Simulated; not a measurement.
# Timings for C4H4ClNS2: r²SCAN, CCSD(T) and more

C4H4ClNS2 (SMILES CSc1ncc(Cl)s1) has 12 atoms, and is taken here as neutral and with spin multiplicity 1. A run at the CCSD(T)/def2-SVP level (144 basis functions) finished in 26 s, on 4 threads of an Arm Neoverse V2. Every run below took under a minute.

Neighbour distances include: C–Cl 1.71 Å, C–S 1.75 to 1.81 Å, C–N 1.30 to 1.37 Å, C–C 1.37 Å. Single points, run with an electronic-structure code. Each run used 4 threads of an Arm Neoverse V2.
- MP2 (def2-TZVPP, 337 functions; 20 frozen orbitals): 10 s; energy −1464.27242 hartree, correlation energy −1.38135 hartree
- CCSD(T) (def2-SVP, 144 functions; 20 frozen orbitals): 26 s; energy −1463.40476 hartree, correlation energy −1.19110 hartree

No ratio is drawn from the two times, since the runs differ in settings.

Another geometry was used too. Neighbour distances include: C–Cl 1.70 Å, C–S 1.73 to 1.81 Å, C–N 1.29 to 1.35 Å, C–C 1.36 Å. Single point, computed with an electronic-structure code. Settings: def2-SVP (144 functions); no search from other starts. r²SCAN-D4 took 2.0 s on 4 threads of an Arm Neoverse V2. Result: energy −1465.40862 hartree.

The CCSD(T)/def2-SVP run was launched with `dft run input.yaml --threads 4 --pin off --max-ram 7830MiB --events-out events.jsonl --progress --plain --runs-dir runs`.

Times are wall-clock times, each measured once on a shared host, where other jobs can slow it. The program was a development build of December 2026, and later builds may differ in speed. Unless noted, its times include a search for a lower state from other starts. Results belong to these settings; their convergence is not shown here.
